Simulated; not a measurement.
Zr2TlC at 2 levels of theory: results, times and hardware

The system is a crystal of composition Zr2TlC. A relaxation of cell and atoms at the r²SCAN level (8 atoms, 12×12×4 k mesh) needed 3.4 min, on 1 thread of an Arm Neoverse V1. Every run below took under five minutes.

Starting cell: 8 atoms, space group P6_3/mmc, edges of 3.381, 3.381 and 14.990 Å, angles of 90°, 90° and 120°, 18.55 Å³ per atom. Relaxations of cell and atoms, computed with an electronic-structure code. Settings: a 12×12×4 k mesh; no spin polarisation.

Method  Basis        Relaxed volume (Å³/atom)  Gap (eV)  Wall time  Hardware
PBE     PAW, 420 eV  18.72                     none      96 s       1 thread, Arm Neoverse V2
r²SCAN  PAW, 500 eV  18.55                     none      3.4 min    1 thread, Arm Neoverse V1

No cost ratio is given, since the runs differ in hardware and settings.

The r²SCAN run was launched with:
    dft run input.yaml --threads 1 --pin off --max-ram 2560MiB --backend cpu --events-out ev --progress --plain --runs-dir out

Each time is the wall time of a single run on a shared host, where other jobs can slow it. The program was a development build of December 2026, and later builds may differ in speed. Results belong to these settings; their convergence is not shown here.
